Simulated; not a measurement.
# Y2O2: results and run times by method

Y2O2 has 4 atoms, and is taken here as neutral and with spin multiplicity 1. A run at the CCSD(T)/def2-TZVPP level (174 basis functions) finished in 33 s, on 4 threads of an Intel Xeon at 2.6 GHz, building on an earlier run.

Neighbour distances: Y–Y 3.84 Å, Y–O 2.16 Å, O–O 1.47 Å. Single points, run with an electronic-structure code. Settings: no search from other starts; core potential; started from an earlier run. Hardware for each run: 4 threads of an Intel Xeon at 2.6 GHz.

| Method | Basis | Energy (hartree) | Correlation energy (hartree) | HOMO–LUMO gap (eV) | Wall time | Notes |
| --- | --- | --- | --- | --- | --- | --- |
| PBE-D4 | def2-TZVP (142 functions) | −226.97058 | – | 0.86 | 1.2 s |  |
| B97M-V | def2-TZVP (142 functions) | −227.08703 | – | 0.98 | 4.2 s |  |
| r²SCAN-D4 | def2-TZVP (142 functions) | −227.05251 | – | 1.07 | 2.2 s |  |
| CAM-B3LYP-D4 | def2-TZVP (142 functions) | −226.99054 | – | 4.31 | 1.6 s |  |
| PBE0-D4 | def2-TZVP (142 functions) | −226.92236 | – | 2.36 | 1.4 s |  |
| r²SCAN0-D4 | def2-TZVP (142 functions) | −226.96867 | – | 2.47 | 2.4 s |  |
| MP2 | def2-TZVP (142 functions) | −226.46734 | −0.93971 | – | 1.5 s | 2 frozen orbitals |
| RPA@PBE | def2-TZVP (142 functions) | −226.88282 | −1.42424 | – | 4.1 s | 2 frozen orbitals |
| CCSD(T) | def2-TZVPP (174 functions) | −226.54645 | −1.01601 | – | 33 s | 2 frozen orbitals |

No ratio to PBE-D4/def2-TZVP is drawn for the higher levels, because of different settings or a start from an earlier run.

The CCSD(T)/def2-TZVPP run was launched with `dft run in.yaml --threads 4 --pin off --events-out ev --progress --plain --max-ram 3916MiB`.

Each time is the wall time of a single run on a host shared with other jobs, which makes it rough. The times of the program are those of a development build of December 2026. The results hold for the settings shown, and need not be converged.
